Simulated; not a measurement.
# Timings for NiP2H6Cl2: PBE, CCSD(T) and more

NiP2H6Cl2 has 11 atoms, and is taken here with a charge of +1 and with spin multiplicity 4, which need not be its ground state. A run at the CCSD(T)/def2-SVP level (133 basis functions) took 64 s, on 4 threads of an Intel Xeon 6975P-C (Granite Rapids), building on an earlier run. Every run below took under five minutes.

Neighbour distances: Ni–Cl 2.21 Å, Ni–P 2.29 Å, P–H 1.43 Å. Single points, run with an electronic-structure code. Settings: unrestricted; no search from other starts. Each one ran with 4 threads of an Intel Xeon 6975P-C (Granite Rapids).
- PBE-D4 (def2-TZVP, 229 functions; started from an earlier run): 3.5 s; energy −3113.96327 hartree
- r²SCAN-D4 (def2-TZVP, 229 functions; started from an earlier run): 8.5 s; energy −3114.76333 hartree
- PBE0-D4 (def2-TZVP, 229 functions): 21 s; energy −3114.06432 hartree
- CCSD(T) (def2-SVP, 133 functions; 25 frozen orbitals; started from an earlier run): 64 s; energy −3110.85300 hartree, correlation energy −0.95964 hartree

No ratio to PBE-D4/def2-TZVP is drawn for r²SCAN-D4/def2-TZVP, PBE0-D4/def2-TZVP or CCSD(T)/def2-SVP, because of different settings or a start from an earlier run. The T1 diagnostic reaches 0.052, so coupled cluster is less dependable here than usual.

The CCSD(T)/def2-SVP run was launched with `dft run in.yaml --threads 4 --pin off --events-out ev --progress --plain --max-ram 8704MiB`.

Each time is the wall time of a single run on a host shared with other jobs, which makes it rough. The times of the program are those of a development build of December 2026. Results belong to these settings; their convergence is not shown here.
